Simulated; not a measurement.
Timings for Hf27O54: PBE, HSE06 and more

The system is a slab of composition Hf27O54. A run at the HSE06-D3(BJ) level (81 atoms, 1×1×1 k mesh) finished in 29 s, on one NVIDIA H100 GPU and 4 threads of an AMD EPYC 7R13 (Zen 3). Every run below took under a minute.

Cell: 81 atoms, edges of 10.776, 10.776 and 22.832 Å, angles of 90°, 90° and 60°. Single points, computed with an electronic-structure code. Settings: a 1×1×1 k mesh; no spin polarisation. Hardware for each run: one NVIDIA H100 GPU and 4 threads of an AMD EPYC 7R13 (Zen 3).

Method        Basis        Gap (eV)  Largest force (eV/Å)  Wall time  Notes
PBE           PAW, 420 eV  4.35      0.601                 5.8 s      also forces
r²SCAN        PAW, 500 eV  4.86      0.654                 5.6 s      also forces
HSE06-D3(BJ)  PAW, 420 eV  6.02      –                     29 s

No ratio to PBE is drawn for r²SCAN or HSE06-D3(BJ), since the runs differ in settings. The gap is 1.67 eV wider with HSE06-D3(BJ) than with PBE. The forces show that the atoms are well away from equilibrium.

Times are wall-clock times, each measured once on a shared host, where other jobs can slow it. Other jobs may have used the GPU too. The program was a development build of December 2026, and later builds may differ in speed. Gaps lie between the cell's highest filled and lowest empty level on the k mesh. Results belong to these settings; their convergence is not shown here.
